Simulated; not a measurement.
# The cost of calculations on Cd3Ga

The system is a crystal of composition Cd3Ga. A relaxation of cell and atoms at the r²SCAN level (4 atoms, 14×14×14 k mesh) needed 72 s, on 4 threads of an Intel Xeon Platinum 8375C (Ice Lake). Every run below took under five minutes.

Starting cell: 4 atoms, space group I4/mmm, edges of 5.365 Å, angles of 131.8°, 131.8° and 70.5°, 21.02 Å³ per atom. Relaxations of cell and atoms, run with an electronic-structure code. Settings: a 14×14×14 k mesh; no spin polarisation.

| Method | Basis | Relaxed volume (Å³/atom) | Gap (eV) | Wall time | Hardware |
| --- | --- | --- | --- | --- | --- |
| PBE | PAW, 420 eV | 22.09 | none | 1.8 min | 1 thread, Intel Xeon 6975P-C (Granite Rapids) |
| r²SCAN | PAW, 500 eV | 20.94 | none | 72 s | 4 threads, Intel Xeon Platinum 8375C (Ice Lake) |

No cost ratio is given, since the runs differ in hardware and settings.

The r²SCAN run was launched with `dft run input.yaml --threads 4 --pin off --max-ram 8192MiB --backend cpu --events-out ev --progress --plain --runs-dir out`.

Each time is the wall time of a single run on a host shared with other jobs, which makes it rough. The program was a development build of December 2026, and later builds may differ in speed. Results belong to these settings; their convergence is not shown here.
